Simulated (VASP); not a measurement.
The cost of calculations on BeB32As32

The system is a supercell of composition BeB32As32. A run at the HSE06 level (65 atoms, 1×1×1 shifted k mesh) finished in 20 min in VASP, with 1 MPI rank on an Intel Xeon.

Cell: 65 atoms, edges of 9.536 Å, angles of 90°, 13.34 Å³ per atom. Single points with forces and stress, computed with VASP 6.6.1. Settings: plane waves to 420 eV with PAW (As, B, Be); a 1×1×1 shifted k mesh; no spin polarisation; symmetry off. Each run used 1 MPI rank on an Intel Xeon.

Method  Gap (eV)  Pressure (GPa)  Largest force (eV/Å)  Wall time  Notes
PBEsol  –         2.2             0.073                 3.4 min
HSE06   0.62      1.4             0.109                 20 min     PRECFOCK = Fast

On like hardware and at like settings, HSE06 took about 5.9 times as long as PBEsol. The time of HSE06 includes a first step with PBE, which took 2.9 min.

Each step of the HSE06 run was launched with:
    mpirun -np 1 vasp_std > vasp.out

Each time is the wall time of a single run on a host shared with other jobs, which makes it rough. Gaps lie between the cell's highest filled and lowest empty level on the k mesh. Results belong to these settings; their convergence is not shown here.
